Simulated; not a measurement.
The cost of calculations on CH3GeN

CH3GeN (SMILES [CH2]=[Ge][NH-]) has 6 atoms, and is taken here with a charge of −1 and with spin multiplicity 2. A run at the r²SCAN-D4/def2-SVPD level (102 basis functions) needed 2.9 s, on 2 threads of an Intel Xeon Platinum 8259CL (Cascade Lake). Every run below took under ten seconds.

Neighbour distances: Ge–N 1.74 Å, Ge–C 1.94 Å, N–H 1.02 Å, C–H 1.10 to 1.11 Å. Single points, run with an electronic-structure code. Settings: unrestricted. Each one ran with 2 threads of an Intel Xeon Platinum 8259CL (Cascade Lake).

Method     Basis                      Energy (hartree)  Wall time  Notes
r²SCAN-D4  def2-SVPD (102 functions)  −2171.21814       2.9 s      no search from other starts
HF         STO-3G (31 functions)      −2144.38532       0.61 s

No cost ratio is given, since the runs differ in settings. The highest filled level lies above zero in at least one run, where the extra charge is then held only by the finite basis. ⟨S²⟩ of the unrestricted determinant reaches 1.32, against 0.75 for a pure spin state.

The r²SCAN-D4/def2-SVPD run was launched with:
    dft run input.yaml --threads 2 --pin off --max-ram 4350MiB --events-out events.jsonl --progress --plain --runs-dir runs

Each time is the wall time of a single run on a shared host, where other jobs can slow it. The program was a development build of December 2026, and later builds may differ in speed. Unless noted, its times include a search for a lower state from other starts. Results belong to these settings; their convergence is not shown here.
